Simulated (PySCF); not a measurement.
# Timings for C6H3F2O2S: CAM-B3LYP and PBE0

C6H3F2O2S (SMILES O=C([O-])c1cc(F)c(CF)s1) has 14 atoms, and is taken here with a charge of −1 and with spin multiplicity 1. An NMR calculation at the PBE0/pcSseg-1 level (209 basis functions) finished in 36 s in PySCF, on 1 thread of an Intel Xeon Platinum 8559C (Emerald Rapids).

Neighbour distances include: C–S 1.72 to 1.74 Å, C–F 1.34 to 1.39 Å, C–O 1.24 Å, C–C 1.37 to 1.54 Å. TDDFT calculation with polarisability, run with PySCF 2.14.0 (with in-house routines). Settings: def2-SVPD (263 functions); density fitting; continuum solvent, acetone. CAM-B3LYP (6 singlets) took 73 s on 1 thread of an Intel Xeon Platinum 8559C (Emerald Rapids). Result: lowest singlet excitation 5.02 eV, HOMO–LUMO gap 7.99 eV.

The geometry is the same as above. NMR calculation, computed with PySCF 2.14.0 (with in-house routines). Settings: pcSseg-1 (209 functions); density fitting; continuum solvent, dimethylsulfoxide. PBE0 took 36 s on 1 thread of an Intel Xeon Platinum 8559C (Emerald Rapids). Result: mean C shielding 49.3 ppm, mean H shielding 25.18 ppm, HOMO–LUMO gap 5.78 eV.

Times are wall-clock times, each measured once on a shared host, where other jobs can slow it. Results belong to these settings; their convergence is not shown here.
